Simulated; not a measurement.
# The cost of calculations on Cr3PdN

The system is a crystal of composition Cr3PdN. A run at the r²SCAN level (5 atoms, 8×8×8 k mesh) needed 19 s, on 2 threads of an Intel Xeon 6975P-C (Granite Rapids). Every run below took under a minute.

Cell: 5 atoms, space group Pm-3m, edges of 3.840 Å, angles of 90°, 11.32 Å³ per atom. Single points with forces and stress, run with an electronic-structure code.

| Method | Basis | k mesh | Gap (eV) | Pressure (GPa) | Wall time | Hardware | Notes |
| --- | --- | --- | --- | --- | --- | --- | --- |
| PBE | PAW, 500 eV | 8×8×8 | none | −1.7 | 18 s | 2 threads, Intel Xeon 6975P-C (Granite Rapids) | no spin polarisation; also Bader charges and fields on a grid |
| PBEsol | PAW, 420 eV | 6×6×6 | none | −10.9 | 12 s | 1 thread, AMD EPYC 7B13 (Zen 3) | spin-polarised; also populations |
| r²SCAN | PAW, 500 eV | 8×8×8 | none | −7.1 | 19 s | 2 threads, Intel Xeon 6975P-C (Granite Rapids) | no spin polarisation; also Bader charges and fields on a grid |

No ratio to PBE is drawn for r²SCAN, since the runs differ in settings.

The r²SCAN run was launched with `dft run input.yaml --threads 2 --pin off --max-ram 4096MiB --backend cpu --events-out ev --progress --plain --runs-dir out`.

Times are wall-clock times, each measured once on a shared host, where other jobs can slow it. The program was a development build of December 2026, and later builds may differ in speed. Some runs may not have reached the lowest state. Results belong to these settings; their convergence is not shown here.
